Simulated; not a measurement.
# C5H4F3NO: results and run times by method

C5H4F3NO (SMILES On1ccc(C(F)(F)F)c1) has 14 atoms, and is taken here as neutral and with spin multiplicity 1. A run at the r²SCAN-D4/def2-SVP level (160 basis functions) needed 5.4 s, on 2 threads of an Intel Xeon at 2.5 GHz (Skylake/Cascade Lake).

Neighbour distances include: C–F 1.34 to 1.35 Å, N–O 1.37 Å, C–N 1.35 to 1.36 Å, C–C 1.37 to 1.48 Å. Single points, run with an electronic-structure code. Hardware for each run: 2 threads of an Intel Xeon at 2.5 GHz (Skylake/Cascade Lake).
- r²SCAN-D4 (def2-SVP, 160 functions; no search from other starts): 5.4 s; energy −621.61830 hartree, HOMO–LUMO gap 5.50 eV
- HF (STO-3G, 54 functions): 1.3 s; energy −610.98366 hartree

No ratio is drawn from the two times, since the runs differ in settings.

The r²SCAN-D4/def2-SVP run was launched with `dft run input.yaml --threads 2 --pin off --max-ram 5220MiB --events-out events.jsonl --progress --plain --runs-dir runs`.

Each time is the wall time of a single run on a host shared with other jobs, which makes it rough. The program was a development build of December 2026, and later builds may differ in speed. Unless noted, its times include a search for a lower state from other starts. The results hold for the settings shown, and need not be converged.
